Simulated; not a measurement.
# The cost of calculations on C3H5FGaN

C3H5FGaN (SMILES N#C[CH2][GaH][CH2]F) has 11 atoms, and is taken here as neutral and with spin multiplicity 1. A run at the CCSD(T)/def2-SVP level (127 basis functions) finished in 27 s, on 2 threads of an Intel Xeon Platinum 8259CL (Cascade Lake).

Neighbour distances include: Ga–C 1.97 to 2.00 Å, C–F 1.43 Å, C–N 1.17 Å, C–C 1.44 Å. Single points, computed with an electronic-structure code. Each one ran with 2 threads of an Intel Xeon Platinum 8259CL (Cascade Lake).
- MP2 (def2-TZVPP, 273 functions; 14 frozen orbitals): 11 s; energy −2194.88026 hartree, correlation energy −1.15663 hartree
- CCSD(T) (def2-SVP, 127 functions; 14 frozen orbitals): 27 s; energy −2194.16706 hartree, correlation energy −1.01323 hartree

No cost ratio is given, since the runs differ in settings.

Another geometry was used too. Neighbour distances include: Ga–C 2.02 to 2.07 Å, C–F 1.46 Å, C–N 1.15 Å, C–C 1.43 Å. Single point, computed with an electronic-structure code. Settings: def2-SVP (127 functions); no search from other starts. r²SCAN-D4 took 2.5 s on 2 threads of an Intel Xeon Platinum 8259CL (Cascade Lake). Result: energy −2196.11787 hartree, HOMO–LUMO gap 5.14 eV.

The CCSD(T)/def2-SVP run was launched with `dft run input.yaml --threads 2 --pin off --max-ram 5220MiB --events-out events.jsonl --progress --plain --runs-dir runs`.

Each time is the wall time of a single run on a host shared with other jobs, which makes it rough. The times of the program are those of a development build of December 2026. Unless noted, its times include a search for a lower state from other starts. Results belong to these settings; their convergence is not shown here.
